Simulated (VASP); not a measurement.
# What PBE and r²SCAN cost for YTi11O24

The system is a supercell of composition YTi11O24 with a charge of −1 per cell. A run at the r²SCAN level (36 atoms, 3×3×2 k mesh) took 4.7 min in VASP, on one NVIDIA H100 GPU and 4 MPI ranks on an AMD EPYC 7R13 (Zen 3). Every run below took under ten minutes.

Cell: 36 atoms, edges of 6.494, 6.494 and 8.872 Å, angles of 90°, 10.39 Å³ per atom. Single points with forces and stress, run with VASP 6.6.1. Settings: a 3×3×2 k mesh; no spin polarisation.

| Method | Basis | Largest force (eV/Å) | Wall time | Hardware | Notes |
| --- | --- | --- | --- | --- | --- |
| PBE | PAW (O, Ti_sv, Y_sv), 520 eV | 0.077 | 9.2 min | 1 MPI rank, Intel Xeon 6975P-C (Granite Rapids) | also fields on a grid |
| r²SCAN | PAW (O, Ti_sv, Y_sv), 580 eV | 0.104 | 4.7 min | 1 × NVIDIA H100 + 4 MPI ranks, AMD EPYC 7R13 (Zen 3) | also field gradients |

No cost ratio is given, since the runs differ in hardware and settings. The time of r²SCAN includes a first step with PBE, which took 2.1 min. A busy host probably lengthened the run of r²SCAN.

Each step of the r²SCAN run was launched with `mpirun -np 4 vasp_std > vasp.out`.

Each time is the wall time of a single run on a shared host, where other jobs can slow it. Other jobs may have used the GPU too. Results belong to these settings; their convergence is not shown here.
